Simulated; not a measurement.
# Timings for Cs2: PBE, B2PLYP and more

Cs2 has 2 atoms, and is taken here with a charge of +1 and with spin multiplicity 2. A run at the B2PLYP/def2-TZVPP level (72 basis functions) finished in 5.2 s, on 2 threads of an Arm Neoverse N1. Every run below took under a minute.

Neighbour distances: Cs–Cs 5.97 Å. Single points, computed with an electronic-structure code. Settings: unrestricted; core potential. Each run used 2 threads of an Arm Neoverse N1.

| Method | Basis | Energy (hartree) | Wall time | Notes |
| --- | --- | --- | --- | --- |
| LDA | def2-TZVPP (72 functions) | −40.01759 | 4.0 s |  |
| PBE-D4 | def2-TZVPP (72 functions) | −40.18104 | 11 s |  |
| r²SCAN-D4 | def2-TZVPP (72 functions) | −40.18332 | 15 s |  |
| B3LYP-D4 | def2-TZVPP (72 functions) | −40.18632 | 10 s |  |
| PBE0-D4 | def2-SVP (48 functions) | −40.16788 | 5.7 s |  |
| ωB97M-V | def2-TZVPP (72 functions) | −40.01552 | 20 s |  |
| B2PLYP | def2-TZVPP (72 functions) | −40.02412 | 5.2 s | no frozen orbitals |

No ratio to PBE-D4/def2-TZVPP is drawn for the higher levels, because of different settings or searches for a lower state.

The B2PLYP/def2-TZVPP run was launched with `dft run input.yaml --threads 2 --pin off --max-ram 5120MiB --backend cpu --events-out ev --progress --plain --runs-dir out`.

Each time is the wall time of a single run on a shared host, where other jobs can slow it. The program was a development build of December 2026, and later builds may differ in speed. Unless noted, its times include a search for a lower state from other starts. Results belong to these settings; their convergence is not shown here.
